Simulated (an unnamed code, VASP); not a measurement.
# How long does r²SCAN take for Li3As3Te?

The system is a crystal of composition Li3As3Te. A relaxation of cell and atoms at the r²SCAN+rVV10 level (7 atoms, 6×6×6 k mesh) took 2.5 min in the unnamed code, on 4 threads of an Arm Neoverse V1.

Starting cell: 7 atoms, space group R3m, edges of 5.778 Å, angles of 111.3°, 19.68 Å³ per atom. Relaxation of cell and atoms, computed with the unnamed code. Further output: fields on a grid. Settings: plane waves to 500 eV with PAW; a 6×6×6 k mesh; no spin polarisation. r²SCAN+rVV10 took 2.5 min on 4 threads of an Arm Neoverse V1. Result: relaxed volume 20.09 Å³/atom, no gap.

Starting cell: 7 atoms, space group P1, edges of 5.772, 5.667 and 5.813 Å, angles of 111.1°, 111.5° and 111°, 19.44 Å³ per atom. Relaxation of cell and atoms, computed with VASP 6.6.1. Settings: plane waves to 750 eV with PAW (As, Li_sv, Te); a 4×4×4 k mesh; no spin polarisation; PBEsol. Result: relaxed volume 19.35 Å³/atom, no gap.

The r²SCAN+rVV10 run was launched with `dft run input.yaml --threads 4 --pin off --max-ram 4608MiB --backend cpu --events-out ev --progress --plain --runs-dir out`.

Each time is the wall time of a single run on a host shared with other jobs, which makes it rough. The unnamed code was a development build of December 2026, and later builds may differ in speed. Results belong to these settings; their convergence is not shown here.
